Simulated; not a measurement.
# Timings for C5H4O4: HF and r²SCAN

C5H4O4 (SMILES O=COC1=CCOC1=O) has 13 atoms, and is taken here as neutral and with spin multiplicity 1. A run at the r²SCAN-D4/def2-SVP level (146 basis functions) needed 2.6 s, on 4 threads of an Arm Neoverse V1. Every run below took under ten seconds.

Neighbour distances: C–O 1.19 to 1.41 Å, C–C 1.33 to 1.50 Å, C–H 1.07 to 1.10 Å. Single points, computed with an electronic-structure code. Hardware for each run: 4 threads of an Arm Neoverse V1.

| Method | Basis | Energy (hartree) | Wall time | Notes |
| --- | --- | --- | --- | --- |
| r²SCAN-D4 | def2-SVP (146 functions) | −493.19659 | 2.6 s | no search from other starts |
| HF | STO-3G (49 functions) | −484.67385 | 0.24 s |  |

No ratio is drawn from the two times, since the runs differ in settings.

The r²SCAN-D4/def2-SVP run was launched with `dft run input.yaml --threads 4 --pin off --max-ram 7830MiB --events-out events.jsonl --progress --plain --runs-dir runs`.

Times are wall-clock times, each measured once on a host shared with other jobs, which makes it rough. The program was a development build of December 2026, and later builds may differ in speed. Unless noted, its times include a search for a lower state from other starts. Results belong to these settings; their convergence is not shown here.
